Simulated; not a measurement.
# Timings for BPH6: PBE, PBE0 and more

BPH6 has 8 atoms, and is taken here as neutral and with spin multiplicity 3, which need not be its ground state. A run at the PBE0-D4/def2-TZVP level (104 basis functions) finished in 2.5 s, on 4 threads of an Arm Neoverse V2. Every run below took under ten seconds.

Neighbour distances: B–P 1.91 Å, P–H 1.41 Å, B–H 1.21 Å. Single points, run with an electronic-structure code. Settings: def2-TZVP (104 functions); unrestricted; no search from other starts. Each run used 4 threads of an Arm Neoverse V2.
- PBE-D4 (started from an earlier run): 2.9 s; energy −369.32667 hartree
- r²SCAN-D4 (started from an earlier run): 3.9 s; energy −369.49030 hartree
- PBE0-D4: 2.5 s; energy −369.36420 hartree

No ratio to PBE-D4 is drawn for r²SCAN-D4 or PBE0-D4, because of different settings or a start from an earlier run.

The PBE0-D4 run was launched with `dft run in.yaml --threads 4 --pin off --events-out ev --progress --plain --max-ram 3916MiB`.

Each time is the wall time of a single run on a host shared with other jobs, which makes it rough. The times of the program are those of a development build of December 2026. Results belong to these settings; their convergence is not shown here.
